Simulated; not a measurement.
# CHGeO at 12 levels of theory: results, times and hardware

CHGeO has 4 atoms, and is taken here as neutral and with spin multiplicity 4, which need not be its ground state. A run at the CCSDT(Q)/cc-pVTZ level (117 basis functions) finished in 85 s, on one NVIDIA H100 GPU and 2 threads of an AMD EPYC 7R13 (Zen 3).

Neighbour distances: Ge–C 1.77 Å, C–O 1.29 Å, O–H 0.97 Å. Single points, run with an electronic-structure code. Settings: unrestricted.

| Method | Basis | Energy (hartree) | Correlation energy (hartree) | Dipole (D) | Wall time | Hardware | Notes |
| --- | --- | --- | --- | --- | --- | --- | --- |
| PBE | cc-pVTZ (117 functions) | −2190.37386 | – | – | 4.8 s | 1 × NVIDIA H100 + 2 threads, AMD EPYC 7R13 (Zen 3) |  |
| r²SCAN | cc-pVTZ (117 functions) | −2190.74678 | – | 3.60 | 3.3 s | 1 × NVIDIA H100 + 2 threads, AMD EPYC 7R13 (Zen 3) | also forces |
| HF | cc-pVTZ (117 functions) | −2188.60019 | – | – | 9.0 s | 1 thread, AMD EPYC 7R13 (Zen 3) |  |
| B3LYP | cc-pVTZ (117 functions) | −2190.85828 | – | – | 4.2 s | 1 × NVIDIA H100 + 2 threads, AMD EPYC 7R13 (Zen 3) |  |
| HSE06 | cc-pVDZ (60 functions) | −2190.31581 | – | – | 4.3 s | 1 thread, Arm Neoverse V2 |  |
| ωB97M-V | cc-pVTZ (117 functions) | −2190.66007 | – | 3.47 | 4.5 s | 1 × NVIDIA H100 + 2 threads, AMD EPYC 7R13 (Zen 3) | also forces |
| PBE-QIDH | cc-pVTZ (117 functions) | −2190.01705 | – | – | 7.0 s | 1 × NVIDIA H100 + 2 threads, AMD EPYC 7R13 (Zen 3) | 16 frozen orbitals |
| MP2 | def2-SVP (65 functions) | −2188.48581 | −0.32468 | – | 6.0 s | 1 thread, Arm Neoverse V2 | 16 frozen orbitals; also forces |
| RPA@PBE | cc-pVTZ (117 functions) | −2189.26181 | −0.71248 | – | 8.5 s | 1 × NVIDIA H100 + 2 threads, AMD EPYC 7R13 (Zen 3) | 16 frozen orbitals |
| CCSD(T) | cc-pVTZ (117 functions) | −2189.05890 | −0.45868 | – | 8.0 s | 1 × NVIDIA H100 + 2 threads, AMD EPYC 7R13 (Zen 3) | 16 frozen orbitals; also forces |
| CCSDT(Q) | cc-pVTZ (117 functions) | −2189.06106 | −0.46084 | – | 85 s | 1 × NVIDIA H100 + 2 threads, AMD EPYC 7R13 (Zen 3) | 16 frozen orbitals |
| CCSDTQ | STO-3G (29 functions) | −2163.49049 | −0.11330 | – | 26 s | 1 thread, Arm Neoverse V2 | 16 frozen orbitals |

No ratio to PBE/cc-pVTZ is drawn for the higher levels, because of different hardware or settings or searches for a lower state. CCSDT(Q)/cc-pVTZ lies 2.16 millihartree below CCSD(T)/cc-pVTZ.

The CCSDT(Q)/cc-pVTZ run was launched with `dft run in.yaml --threads 2 --pin off --events-out ev --progress --plain --max-ram 24576MiB --backend cuda --devices 0, --max-vram 18GiB`.

Each time is the wall time of a single run on a shared host, where other jobs can slow it. Other jobs may have used the GPU too. The times of the program are those of a development build of December 2026. Unless noted, its times include a search for a lower state from other starts. The results hold for the settings shown, and need not be converged.
